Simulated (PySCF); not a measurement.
# C3H4NO at 2 levels of theory: results, times and hardware

C3H4NO (SMILES c1c[nH+]oc1) has 9 atoms, and is taken here with a charge of +1 and with spin multiplicity 1. A TDDFT calculation at the B3LYP/def2-SVPD level (135 basis functions) took 9.4 s in PySCF, on 1 thread of an Arm Neoverse V2. Every run below took under ten seconds.

Neighbour distances include: N–O 1.33 Å, C–O 1.33 Å, C–N 1.32 Å, C–C 1.37 to 1.40 Å. TDDFT calculation with polarisability, computed with PySCF 2.14.0 (with in-house routines). Settings: def2-SVPD (135 functions); density fitting. B3LYP (6 singlets) took 9.4 s on 1 thread of an Arm Neoverse V2. Result: lowest singlet excitation 6.24 eV, HOMO–LUMO gap 6.55 eV.

The geometry is the same as above. Single point, computed with PySCF 2.14.0 (with in-house routines). Settings: def2-TZVP (179 functions); density fitting. ωB97X-D3(BJ) took 7.5 s on 1 thread of an Arm Neoverse V2. Result: energy −246.54718 hartree, HOMO–LUMO gap 11.63 eV.

Times are wall-clock times, each measured once on a shared host, where other jobs can slow it. Results belong to these settings; their convergence is not shown here.
